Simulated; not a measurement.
# What PBEsol and HSE06 cost for MnZn15Si16P32

The system is a supercell of composition MnZn15Si16P32 with a charge of +1 per cell. A run at the HSE06 level (64 atoms, 1×1×1 shifted k mesh) took 18 s, on one NVIDIA GB200 GPU and 8 threads of an Arm Neoverse V2. Every run below took under a minute.

Cell: 64 atoms, edges of 10.705, 10.705 and 10.445 Å, angles of 90°, 18.70 Å³ per atom. Single point with forces, populations and analysis of states, computed with an electronic-structure code. Settings: plane waves to 420 eV with PAW; a 1×1×1 shifted k mesh; no spin polarisation; symmetry off. HSE06 took 18 s on one NVIDIA GB200 GPU and 8 threads of an Arm Neoverse V2. Result: gap 1.74 eV, largest force 0.856 eV/Å.

The forces show that the atoms are well away from equilibrium.

Starting cell: 64 atoms, edges of 10.705, 10.705 and 10.445 Å, angles of 90°, 18.70 Å³ per atom. Its atoms' positions may differ from those above. Relaxation of the atoms, run with an electronic-structure code. Further output: populations. Settings: plane waves to 420 eV with PAW; a 1×1×1 shifted k mesh; spin-polarised; symmetry off. PBEsol took 10 s on one NVIDIA GB300 GPU and 8 threads of an Arm Neoverse V2. Result: gap 0.22 eV, net moment 4.00 μB.

The HSE06 run was launched with `dft run in.yaml --threads 8 --pin off --max-ram 118750MiB --runs-dir r --events-out ev --progress --plain --backend cuda --devices 0, --max-vram 170GiB`.

Each time is the wall time of a single run on a shared host, where other jobs can slow it. Other jobs may have used the GPU too. The program was a development build of December 2026, and later builds may differ in speed. With spin, its times can include a search for a lower state. Gaps lie between the cell's highest filled and lowest empty level on the k mesh. Results belong to these settings; their convergence is not shown here.
